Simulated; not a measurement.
GeSi4Cl12: results and run times by method

GeSi4Cl12 has 17 atoms, and is taken here with a charge of +1 and with spin multiplicity 2. A run at the B2GP-PLYP/def2-mTZVPP level (468 basis functions) needed 20 s, on one NVIDIA H100 GPU and 11 threads of an AMD EPYC 7R13 (Zen 3). Every run below took under five minutes.

Neighbour distances: Ge–Si 2.37 Å, Si–Cl 2.03 Å. Single points, computed with an electronic-structure code. Settings: unrestricted.

Method     Basis                        Energy (hartree)  Wall time  Hardware                                             Notes
B97M-V     6-31G (235 functions)        −8754.46924       1.7 min    11 threads, AMD EPYC 7R13 (Zen 3)
B2GP-PLYP  def2-mTZVPP (468 functions)  −8754.41764       20 s       1 × NVIDIA H100 + 11 threads, AMD EPYC 7R13 (Zen 3)  89 frozen orbitals; density fitting

No ratio is drawn from the two times, since the runs differ in hardware and settings.

The B2GP-PLYP/def2-mTZVPP run was launched with:
    dft run in.yaml --threads 11 --pin off --events-out ev --progress --plain --max-ram 174080MiB --backend cuda --devices 0, --max-vram 75GiB

Times are wall-clock times, each measured once on a host shared with other jobs, which makes it rough. The program was a development build of December 2026, and later builds may differ in speed. Unless noted, its times include a search for a lower state from other starts. Results belong to these settings; their convergence is not shown here.
